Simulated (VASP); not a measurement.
# How long does r²SCAN take for SnBi5O2?

The system is a crystal of composition SnBi5O2. A run at the r²SCAN level (8 atoms, 8×8×4 k mesh) needed 28 min in VASP, with 1 MPI rank on an Intel Xeon.

Cell: 8 atoms, space group P4mm, edges of 3.951, 3.951 and 12.862 Å, angles of 90°, 25.10 Å³ per atom. Single points with forces and stress, run with VASP 6.6.1. Settings: an 8×8×4 k mesh; no spin polarisation.

| Method | Basis | Gap (eV) | Pressure (GPa) | Largest force (eV/Å) | Wall time | Hardware |
| --- | --- | --- | --- | --- | --- | --- |
| PBE | PAW (Bi_d, O, Sn_d), 600 eV | none | 0.0 | 0.036 | 8.0 min | 1 MPI rank, Intel Xeon Platinum 8488C (Sapphire Rapids) |
| r²SCAN | PAW (Bi_d, O, Sn_d), 660 eV | none | −1.6 | 0.304 | 28 min | 1 MPI rank, Intel Xeon |

No ratio is drawn from the two times, since the runs differ in hardware and settings. The time of r²SCAN includes a first step with PBE, which took 9.4 min.

Each step of the r²SCAN run was launched with `mpirun -np 1 vasp_std > vasp.out`.

Each time is the wall time of a single run on a host shared with other jobs, which makes it rough. Results belong to these settings; their convergence is not shown here.
